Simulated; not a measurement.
# How long does PBE0 take for MgAl2?

MgAl2 has 3 atoms, and is taken here as neutral and with spin multiplicity 3, which need not be its ground state. A run at the PBE0-D4/def2-TZVPD level (121 basis functions) took 3.8 s, on 4 threads of an Arm Neoverse N1. Every run below took under a minute.

Neighbour distances: Al–Al 2.52 Å, Mg–Al 2.71 Å. Single points, run with an electronic-structure code. Settings: def2-TZVPD (121 functions); unrestricted; no search from other starts. Each one ran with 4 threads of an Arm Neoverse N1.

| Method | Energy (hartree) | Wall time | Notes |
| --- | --- | --- | --- |
| PBE-D4 | −684.50671 | 2.5 s | started from an earlier run |
| r²SCAN-D4 | −684.80461 | 12 s | started from an earlier run |
| PBE0-D4 | −684.56050 | 3.8 s |  |

No ratio to PBE-D4 is drawn for r²SCAN-D4 or PBE0-D4, because of different settings or a start from an earlier run.

The PBE0-D4 run was launched with `dft run in.yaml --threads 4 --pin off --events-out ev --progress --plain --max-ram 3916MiB`.

Times are wall-clock times, each measured once on a shared host, where other jobs can slow it. The times of the program are those of a development build of December 2026. Results belong to these settings; their convergence is not shown here.
